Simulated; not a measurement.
# Timings for BSi4H10OCl2F: PBE, CCSD(T) and more

BSi4H10OCl2F has 19 atoms, and is taken here as neutral and with spin multiplicity 1. A run at the CCSD(T)/def2-TZVPP level (485 basis functions) needed 30 s, on one NVIDIA H100 GPU and 4 threads of an AMD EPYC 7R13 (Zen 3). Every run below took under a minute.

Neighbour distances include: Si–Si 2.34 to 2.35 Å, B–Cl 1.74 to 1.79 Å, Si–O 1.69 Å, B–O 1.32 Å. No bond of normal length joins BSi4H9OCl2 and HF, which come within 2.35 Å. The geometry need not be a minimum. Single points, run with an electronic-structure code.

| Method | Basis | Energy (hartree) | Correlation energy (hartree) | HOMO–LUMO gap (eV) | Wall time | Hardware | Notes |
| --- | --- | --- | --- | --- | --- | --- | --- |
| LDA | def2-TZVPP (485 functions) | −2275.49929 | – | – | 4.8 s | 1 × NVIDIA H100 + 4 threads, AMD EPYC 7R13 (Zen 3) |  |
| PBE-D4 | def2-TZVPP (485 functions) | −2283.44660 | – | – | 3.8 s | 1 × NVIDIA H100 + 4 threads, AMD EPYC 7R13 (Zen 3) |  |
| B97M-V | def2-TZVPP (485 functions) | −2284.05696 | – | – | 6.5 s | 1 × NVIDIA H100 + 4 threads, AMD EPYC 7R13 (Zen 3) |  |
| r²SCAN-D4 | def2-TZVPP (485 functions) | −2284.37640 | – | – | 4.9 s | 1 × NVIDIA H100 + 4 threads, AMD EPYC 7R13 (Zen 3) |  |
| HF | STO-3G (79 functions) | −2253.83588 | – | – | 1.6 s | 4 threads, AMD EPYC 7R13 (Zen 3) |  |
| B3LYP-D4 | def2-TZVPP (485 functions) | −2284.79103 | – | – | 4.4 s | 1 × NVIDIA H100 + 4 threads, AMD EPYC 7R13 (Zen 3) |  |
| PBE0-D4 | def2-TZVPP (485 functions) | −2283.64536 | – | 6.75 | 5.5 s | 1 × NVIDIA H100 + 4 threads, AMD EPYC 7R13 (Zen 3) |  |
| ωB97M-V | def2-TZVPP (485 functions) | −2284.42268 | – | – | 5.5 s | 1 × NVIDIA H100 + 4 threads, AMD EPYC 7R13 (Zen 3) |  |
| B2PLYP | def2-TZVPP (485 functions) | −2283.75195 | – | – | 5.5 s | 1 × NVIDIA H100 + 4 threads, AMD EPYC 7R13 (Zen 3) | 33 frozen orbitals |
| MP2 | def2-QZVPP (891 functions) | −2281.54597 | −1.60645 | – | 8.0 s | 1 × NVIDIA H100 + 4 threads, AMD EPYC 7R13 (Zen 3) | 33 frozen orbitals |
| RPA@PBE | def2-TZVPP (485 functions) | −2282.27029 | −2.53035 | – | 5.5 s | 1 × NVIDIA H100 + 4 threads, AMD EPYC 7R13 (Zen 3) | 33 frozen orbitals |
| CCSD(T) | def2-TZVPP (485 functions) | −2281.52099 | −1.65123 | – | 30 s | 1 × NVIDIA H100 + 4 threads, AMD EPYC 7R13 (Zen 3) | 33 frozen orbitals |

No ratio to PBE-D4/def2-TZVPP is drawn for the higher levels, because of different settings or a GPU on a shared host.

The CCSD(T)/def2-TZVPP run was launched with `dft run in.yaml --threads 4 --pin off --events-out ev --progress --plain --max-ram 46080MiB --backend cuda --devices 0, --max-vram 37GiB`.

Times are wall-clock times, each measured once on a host shared with other jobs, which makes it rough. Other jobs may have used the GPU too. The program was a development build of December 2026, and later builds may differ in speed. Unless noted, its times include a search for a lower state from other starts. Results belong to these settings; their convergence is not shown here.
